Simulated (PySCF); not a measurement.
# What SVWN5 and MP2 cost for TaN2H4SCl

TaN2H4SCl (SMILES [NH2][Ta]([NH2])(=[S])[Cl]) has 9 atoms, and is taken here as neutral and with spin multiplicity 1. A run at the MP2/def2-SVP level (116 basis functions) took 83 s in PySCF, on 1 thread of an Intel Xeon at 2.5 GHz (Skylake/Cascade Lake). Every run below took under five minutes.

Neighbour distances: Ta–Cl 2.32 Å, Ta–S 2.16 Å, Ta–N 1.96 Å, N–H 1.01 Å. Single points with forces, run with PySCF 2.14.0. Settings: def2-SVP (116 functions); core potential. Each run used 1 thread of an Intel Xeon at 2.5 GHz (Skylake/Cascade Lake).
- SVWN5: 72 s; energy −1023.33307 hartree, HOMO–LUMO gap 4.17 eV, dipole 4.61 D
- HF: 45 s; energy −1024.48630 hartree, HOMO–LUMO gap 12.01 eV, dipole 5.07 D
- PBE0: 2.1 min; energy −1026.75076 hartree, HOMO–LUMO gap 6.11 eV, dipole 4.76 D
- TPSSh: 2.5 min; energy −1027.21346 hartree, HOMO–LUMO gap 5.09 eV, dipole 4.79 D
- MP2 (12 frozen orbitals): 83 s; energy −1025.39413 hartree, correlation energy −0.90782 hartree

At the same numerical settings on the same kind of machine, PBE0 took about 1.7 times as long as SVWN5, and MP2 about 1.1 times.

The MP2 run was launched with `OMP_NUM_THREADS=1 python job.py`.

Each time is the wall time of a single run on a shared host, where other jobs can slow it. Results belong to these settings; their convergence is not shown here.
